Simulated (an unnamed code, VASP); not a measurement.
# Zr8O17 at 4 levels of theory: results, times and hardware

The system is a supercell of composition Zr8O17. A run at the HSE06 level (25 atoms, 1×1×1 shifted k mesh) needed 17 s in the unnamed code, on 8 threads of an Arm Neoverse V1.

Cell: 25 atoms, edges of 7.511, 6.818 and 7.376 Å, angles of 63.8°, 65.7° and 61.7°, 11.54 Å³ per atom. Single points with forces, computed with the unnamed code. Settings: no spin polarisation. Each one ran with 8 threads of an Arm Neoverse V1.
- PBE (plane waves to 420 eV with PAW (an earlier set); 2×2×2 shifted mesh): 3.6 s; gap 3.60 eV, largest force 0.288 eV/Å
- r²SCAN (plane waves to 500 eV with PAW (an earlier set); 1×1×1 shifted mesh): 2.8 s; gap 4.23 eV, largest force 0.305 eV/Å
- HSE06 (plane waves to 420 eV with PAW (an earlier set); 1×1×1 shifted mesh): 17 s; gap 5.49 eV, largest force 1.047 eV/Å

No ratio to PBE is drawn for r²SCAN or HSE06, since the runs differ in settings.

Cell: 25 atoms, edges of 7.511, 6.818 and 7.376 Å, angles of 63.8°, 65.7° and 61.7°, 11.54 Å³ per atom. Its atoms' positions may differ from those above. Single points with forces and stress, run with VASP 6.6.1. Settings: a 1×1×1 k mesh; no spin polarisation. Each one ran with one NVIDIA H100 GPU and 1 MPI rank on an AMD EPYC 7R13 (Zen 3).
- PBE (plane waves to 520 eV with PAW (O, Zr_sv)): pressure 2.1 GPa, largest force 0.265 eV/Å
- r²SCANh (plane waves to 580 eV with PAW (O, Zr_sv); PRECFOCK = Fast; also fields on a grid): pressure −4.0 GPa, largest force 0.268 eV/Å

The HSE06 run was launched with `dft run input.yaml --threads 8 --pin off --max-ram 18841MiB --backend cpu --events-out ev --progress --plain --runs-dir out`.

Each time is the wall time of a single run on a shared host, where other jobs can slow it. The times of the unnamed code are those of a development build of December 2026. Gaps lie between the cell's highest filled and lowest empty level on the k mesh. The 1×1×1 mesh is coarse, and a denser one would cost more. The results hold for the settings shown, and need not be converged.
